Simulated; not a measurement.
# The cost of calculations on B16N15

The system is a supercell of composition B16N15. A run at the HSE06 level (31 atoms, 1×1×1 shifted k mesh) finished in 13 s, on 8 threads of an Arm Neoverse V2. Every run below took under a minute.

Cell: 31 atoms, edges of 6.277 Å, angles of 109.5°, 6.14 Å³ per atom. Single points with forces, run with an electronic-structure code. Settings: spin-polarised; total moment held. Each one ran with 8 threads of an Arm Neoverse V2.
- LDA (plane waves to 420 eV with PAW (an earlier set); 1×1×1 shifted mesh): 1.3 s; gap 0.58 eV, largest force 0.295 eV/Å, net moment 1.00 μB
- PBE (plane waves to 420 eV with PAW (an earlier set); 2×2×2 shifted mesh): 3.2 s; gap 0.46 eV, largest force 0.124 eV/Å, net moment 1.00 μB
- r²SCAN (plane waves to 500 eV with PAW (an earlier set); 1×1×1 shifted mesh): 3.4 s; gap 1.53 eV, largest force 0.065 eV/Å, net moment 1.00 μB
- HSE06 (plane waves to 420 eV with PAW (an earlier set); 1×1×1 shifted mesh): 13 s; gap 1.98 eV, largest force 0.122 eV/Å, net moment 1.00 μB

No ratio to PBE is drawn for r²SCAN or HSE06, since the runs differ in settings. From LDA to HSE06 the gap goes from 0.58 to 1.98 eV. At one k point in this cell, the results of HSE06 may be off.

The HSE06 run was launched with `dft run input.yaml --threads 8 --pin off --max-ram 18841MiB --backend cpu --events-out ev --progress --plain --runs-dir out`.

Each time is the wall time of a single run on a shared host, where other jobs can slow it. The program was a development build of December 2026, and later builds may differ in speed. With spin, its times can include a search for a lower state. Gaps lie between the cell's highest filled and lowest empty level on the k mesh. The 1×1×1 mesh is coarse, and a denser one would cost more. Results belong to these settings; their convergence is not shown here.
